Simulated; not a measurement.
# What BLYP and r²SCAN0 cost for CH4FNOSi

CH4FNOSi (SMILES O[SiH2]N=CF) has 9 atoms, and is taken here as neutral and with spin multiplicity 3, which need not be its ground state. A run at the r²SCAN0-D4/pcseg-2 level (210 basis functions) needed 51 s, on 2 threads of an Arm Neoverse V1. Every run below took under a minute.

Neighbour distances include: Si–O 1.64 Å, Si–N 1.73 Å, C–F 1.34 Å, C–N 1.23 Å. Single points, run with an electronic-structure code. Settings: unrestricted. Hardware for each run: 2 threads of an Arm Neoverse V1.

| Method | Basis | Energy (hartree) | Dipole (D) | Wall time | Notes |
| --- | --- | --- | --- | --- | --- |
| BLYP | def2-TZVP (185 functions) | −559.77420 | 1.28 | 11 s | also forces |
| SVWN5 | def2-TZVPD (233 functions) | −556.69915 | – | 11 s |  |

No cost ratio is given, since the runs differ in settings.

Another geometry was used too. Neighbour distances include: Si–O 1.83 Å, Si–N 1.64 Å, C–F 1.34 Å, C–N 1.19 Å. The geometry need not be a minimum. Single point with forces, computed with an electronic-structure code. Settings: pcseg-2 (210 functions); unrestricted. r²SCAN0-D4 took 51 s on 2 threads of an Arm Neoverse V1. Result: energy −559.54212 hartree, dipole 1.05 D.

The r²SCAN0-D4/pcseg-2 run was launched with `dft run in.yaml --threads 2 --pin off --events-out ev --progress --plain --max-ram 4352MiB`.

Each time is the wall time of a single run on a host shared with other jobs, which makes it rough. The program was a development build of December 2026, and later builds may differ in speed. Unless noted, its times include a search for a lower state from other starts. The results hold for the settings shown, and need not be converged.
